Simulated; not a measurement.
How long does CCSD(T) take for C2H4ClSi?

C2H4ClSi has 8 atoms, and is taken here with a charge of +1 and with spin multiplicity 1. A run at the CCSD(T)/def2-TZVPP level (202 basis functions) took 67 s, on 2 threads of an Intel Xeon Platinum 8259CL (Cascade Lake). Every run below took under five minutes.

Neighbour distances include: C–Cl 1.71 Å, Si–C 1.80 Å, C–C 1.35 Å, Si–H 1.47 Å. Single points, run with an electronic-structure code. Settings: def2-TZVPP (202 functions). Each run used 2 threads of an Intel Xeon Platinum 8259CL (Cascade Lake).

Method     Energy (hartree)  Correlation energy (hartree)  HOMO–LUMO gap (eV)  Wall time  Notes
PBE-D4     −827.57554        –                             –                   3.6 s
r²SCAN-D4  −827.90498        –                             –                   6.0 s
B3LYP-D4   −828.06225        –                             –                   4.9 s
PBE0-D4    −827.64487        –                             4.01                4.4 s
ωB97M-V    −827.92954        –                             –                   12 s
CCSD(T)    −826.90078        −0.67393                      –                   67 s       12 frozen orbitals

At the same numerical settings on the same kind of machine, r²SCAN-D4 took about 1.7 times as long as PBE-D4, ωB97M-V about 3.3 times and CCSD(T) about 18 times.

The CCSD(T) run was launched with:
    dft run in.yaml --threads 2 --pin off --events-out ev --progress --plain --max-ram 4352MiB

Each time is the wall time of a single run on a shared host, where other jobs can slow it. The program was a development build of December 2026, and later builds may differ in speed. Unless noted, its times include a search for a lower state from other starts. Results belong to these settings; their convergence is not shown here.
